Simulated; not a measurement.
# How long does r²SCAN take for AlSi2NH4?

AlSi2NH4 (SMILES [NH+]1=[Si]=[SiH][AlH2-]1) has 8 atoms, and is taken here as neutral and with spin multiplicity 1. A run at the r²SCAN-D4/def2-SVP level (88 basis functions) finished in 1.7 s, on 1 thread of an Intel Xeon 6975P-C (Granite Rapids).

Neighbour distances include: Si–Si 2.33 Å, Al–Si 2.46 Å, Si–N 1.72 Å, Al–N 1.86 Å. Single points, computed with an electronic-structure code. Each one ran with 1 thread of an Intel Xeon 6975P-C (Granite Rapids).

| Method | Basis | Energy (hartree) | HOMO–LUMO gap (eV) | Wall time | Notes |
| --- | --- | --- | --- | --- | --- |
| r²SCAN-D4 | def2-SVP (88 functions) | −878.08621 | 0.48 | 1.7 s | no search from other starts |
| HF | STO-3G (36 functions) | −866.20189 | – | 0.18 s |  |

No ratio is drawn from the two times, since the runs differ in settings.

The r²SCAN-D4/def2-SVP run was launched with `dft run input.yaml --threads 1 --pin off --max-ram 2610MiB --events-out events.jsonl --progress --plain --runs-dir runs`.

Each time is the wall time of a single run on a host shared with other jobs, which makes it rough. The times of the program are those of a development build of December 2026. Unless noted, its times include a search for a lower state from other starts. Results belong to these settings; their convergence is not shown here.
